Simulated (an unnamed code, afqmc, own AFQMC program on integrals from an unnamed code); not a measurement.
# Timings for ZrHCl2: PBE, CCSD(T) and more

ZrHCl2 has 4 atoms, and is taken here as neutral and with spin multiplicity 4, which need not be its ground state. A run at the CCSD(T)/def2-QZVPP level (251 basis functions) needed 48 s in the unnamed code, on one NVIDIA H100 GPU and 1 thread of an AMD EPYC 7R13 (Zen 3).

Neighbour distances: Zr–Cl 2.54 Å, Zr–H 2.45 Å. Single points, computed with the unnamed code. Settings: unrestricted; core potential.

| Method | Basis | Energy (hartree) | Correlation energy (hartree) | Wall time | Hardware | Notes |
| --- | --- | --- | --- | --- | --- | --- |
| PBE | def2-TZVP (120 functions) | −967.63691 | – | 69 s | 1 thread, AMD EPYC 7R13 (Zen 3) |  |
| r²SCAN | def2-TZVP (120 functions) | −967.96545 | – | 2.8 min | 1 thread, AMD EPYC 7R13 (Zen 3) |  |
| B3LYP | def2-TZVP (120 functions) | −968.04741 | – | 1.7 min | 1 thread, AMD EPYC 7R13 (Zen 3) |  |
| PBE0 | def2-TZVP (120 functions) | −967.68026 | – | 2.9 min | 1 thread, AMD EPYC 7R13 (Zen 3) |  |
| ωB97M-V | def2-TZVP (120 functions) | −967.85819 | – | 5.4 min | 1 thread, AMD EPYC 7R13 (Zen 3) |  |
| B2PLYP | def2-TZVP (120 functions) | −967.57097 | – | 99 s | 1 thread, AMD EPYC 7R13 (Zen 3) | 14 frozen orbitals |
| CCSD(T) | def2-TZVPP (154 functions) | −966.61757 | −0.51241 | 21 s | 1 × NVIDIA H100 + 1 thread, AMD EPYC 7R13 (Zen 3) | 14 frozen orbitals |
| CCSD(T) | def2-QZVPP (251 functions) | −966.68961 | −0.55649 | 48 s | 1 × NVIDIA H100 + 1 thread, AMD EPYC 7R13 (Zen 3) | 14 frozen orbitals |
| CCSDT(Q) | def2-SVP (72 functions) | −966.14223 | −0.36392 | 26 s | 1 × NVIDIA H100 + 1 thread, AMD EPYC 7R13 (Zen 3) | 14 frozen orbitals |

No ratio to PBE/def2-TZVP is drawn for the higher levels, because of different hardware or settings or searches for a lower state.

The geometry is the same as above. Single point, run with afqmc (an in-house AFQMC program). Settings: def2-SVP (72 functions); unrestricted; 19 correlated electrons; integrals made beforehand. AFQMC/CISD (phaseless, with the CISD trial state; statistical error 0.20 millihartree) result: energy −966.14030 hartree.

The CCSD(T)/def2-QZVPP run was launched with `dft run in.yaml --threads 1 --pin off --events-out ev --progress --plain --max-ram 16896MiB --backend cuda --devices 0, --max-vram 18GiB`.

Times are wall-clock times, each measured once on a host shared with other jobs, which makes it rough. Other jobs may have used the GPU too. The times of the unnamed code are those of a development build of December 2026. Unless noted, its times include a search for a lower state from other starts. The results hold for the settings shown, and need not be converged.
